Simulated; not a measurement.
# The cost of calculations on C6H14S

C6H14S (SMILES CCCCCCS) has 21 atoms, and is taken here as neutral and with spin multiplicity 3, which need not be its ground state. A run at the B3LYP-D4/def2-TZVP level (307 basis functions) needed 31 s, on 4 threads of an Arm Neoverse N1. Every run below took under a minute.

Neighbour distances: C–S 1.83 Å, C–C 1.53 Å, S–H 1.34 Å, C–H 1.09 to 1.10 Å. Single point with forces, run with an electronic-structure code. Settings: def2-TZVP (307 functions); unrestricted. B3LYP-D4 took 31 s on 4 threads of an Arm Neoverse N1. Result: energy −635.23193 hartree, dipole 1.48 D.

Another geometry was used too. Neighbour distances: C–S 1.91 Å, C–C 1.32 to 1.59 Å, S–H 1.32 Å, C–H 0.90 to 1.31 Å. The geometry need not be a minimum. Single point with forces, computed with an electronic-structure code. Settings: aug-cc-pVDZ (291 functions); unrestricted. RPBE-D3(BJ) took 20 s on one NVIDIA H100 GPU and 2 threads of an AMD EPYC 7R13 (Zen 3). Result: energy −635.03916 hartree, dipole 1.34 D.

A busy host probably lengthened the run of RPBE-D3(BJ).

The B3LYP-D4/def2-TZVP run was launched with `dft run input.yaml --threads 4 --pin off --max-ram 11264MiB --backend cpu --events-out ev --progress --plain --runs-dir out`.

Times are wall-clock times, each measured once on a host shared with other jobs, which makes it rough. Other jobs may have used the GPU too. The times of the program are those of a development build of December 2026. Unless noted, its times include a search for a lower state from other starts. Results belong to these settings; their convergence is not shown here.
